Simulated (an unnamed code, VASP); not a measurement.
How long does r²SCAN take for CaSnP4O12?

The system is a periodic cell of composition CaSnP4O12. A run at the r²SCAN level (36 atoms, 3×3×2 k mesh) took 3.2 min in the unnamed code, on 1 thread of an Arm Neoverse V1.

Cell: 36 atoms, space group C2/c, edges of 7.901, 7.901 and 11.138 Å, angles of 114.9°, 114.9° and 69.6°, 15.55 Å³ per atom. Single points with forces, stress, populations and field gradients, computed with the unnamed code. Settings: a 3×3×2 k mesh; no spin polarisation. Hardware for each run: 1 thread of an Arm Neoverse V1.

Method  Basis        Gap (eV)  Pressure (GPa)  Largest force (eV/Å)  Wall time  Notes
PBE     PAW, 420 eV  4.12      0.6             0.231                 1.7 min    also fields on a grid
r²SCAN  PAW, 500 eV  4.48      −3.7            0.587                 3.2 min

No ratio is drawn from the two times, since the runs differ in settings.

The cell is the same as above. Single point with forces, stress and field gradients, run with VASP 6.6.1. Settings: plane waves to 580 eV with PAW (Ca_sv, O, P, Sn_d); a 3×3×2 k mesh; no spin polarisation. r²SCAN result: gap 4.47 eV, pressure −4.6 GPa, largest force 0.742 eV/Å.

The forces show that the atoms are well away from equilibrium.

The r²SCAN (unnamed code) run was launched with:
    dft run input.yaml --threads 1 --pin off --max-ram 2560MiB --backend cpu --events-out ev --progress --plain --runs-dir out

Each time is the wall time of a single run on a shared host, where other jobs can slow it. The times of the unnamed code are those of a development build of December 2026. Gaps are read on the k mesh, which can miss the band edges. The results hold for the settings shown, and need not be converged.
